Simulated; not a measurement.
Timings for BSiNH3: r²SCAN, CCSD(T) and more

BSiNH3 (SMILES BN[Si]) has 6 atoms, and is taken here as neutral and with spin multiplicity 2. A run at the CCSD(T)/def2-TZVP level (117 basis functions) finished in 30 s, on 1 thread of an Arm Neoverse V1.

Neighbour distances: Si–N 1.76 Å, B–N 1.42 Å, N–H 1.02 Å, B–H 1.21 Å. Single points, computed with an electronic-structure code. Settings: unrestricted. Each run used 1 thread of an Arm Neoverse V1.

Method   Basis                       Energy (hartree)  Correlation energy (hartree)  Dipole (D)  Wall time  Notes
PBE0     def2-TZVPD (144 functions)  −370.68353        –                             1.20        17 s       also forces
CCSD(T)  def2-TZVP (117 functions)   −370.27664        −0.42971                      –           30 s       7 frozen orbitals

No ratio is drawn from the two times, since the runs differ in settings.

Another geometry was used too. Neighbour distances: Si–N 1.77 Å, B–N 1.39 Å, N–H 1.01 Å, B–H 1.18 Å. Single point, run with an electronic-structure code. Settings: def2-SVP (61 functions); unrestricted; no search from other starts. r²SCAN-D4 took 3.0 s on 1 thread of an Arm Neoverse V1. Result: energy −370.63417 hartree.

The CCSD(T)/def2-TZVP run was launched with:
    dft run input.yaml --threads 1 --pin off --max-ram 2610MiB --events-out events.jsonl --progress --plain --runs-dir runs

Each time is the wall time of a single run on a host shared with other jobs, which makes it rough. The program was a development build of December 2026, and later builds may differ in speed. Unless noted, its times include a search for a lower state from other starts. The results hold for the settings shown, and need not be converged.
